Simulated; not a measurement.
Sr2Zr2Te at 2 levels of theory: results, times and hardware

The system is a periodic cell of composition Sr2Zr2Te. A run at the r²SCAN level (5 atoms, 8×8×4 k mesh) finished in 28 s, on 1 thread of an Intel Xeon 6975P-C (Granite Rapids). Every run below took under five minutes.

Cell: 5 atoms, edges of 4.026, 4.026 and 10.912 Å, angles of 100.2°, 100.2° and 89.9°, 34.24 Å³ per atom. Single points with forces and stress, run with an electronic-structure code. Settings: an 8×8×4 k mesh; no spin polarisation. Each run used 1 thread of an Intel Xeon 6975P-C (Granite Rapids).

Method  Basis        Gap (eV)  Pressure (GPa)  Largest force (eV/Å)  Wall time  Notes
PBE     PAW, 420 eV  none      0.0             0.003                 67 s       also bands on a path, DOS, Bader charges and populations
r²SCAN  PAW, 500 eV  none      −0.2            0.099                 28 s

No cost ratio is given, since the runs differ in settings.

The r²SCAN run was launched with:
    dft run input.yaml --threads 1 --pin off --max-ram 2560MiB --backend cpu --events-out ev --progress --plain --runs-dir out

Each time is the wall time of a single run on a host shared with other jobs, which makes it rough. The program was a development build of December 2026, and later builds may differ in speed. Results belong to these settings; their convergence is not shown here.
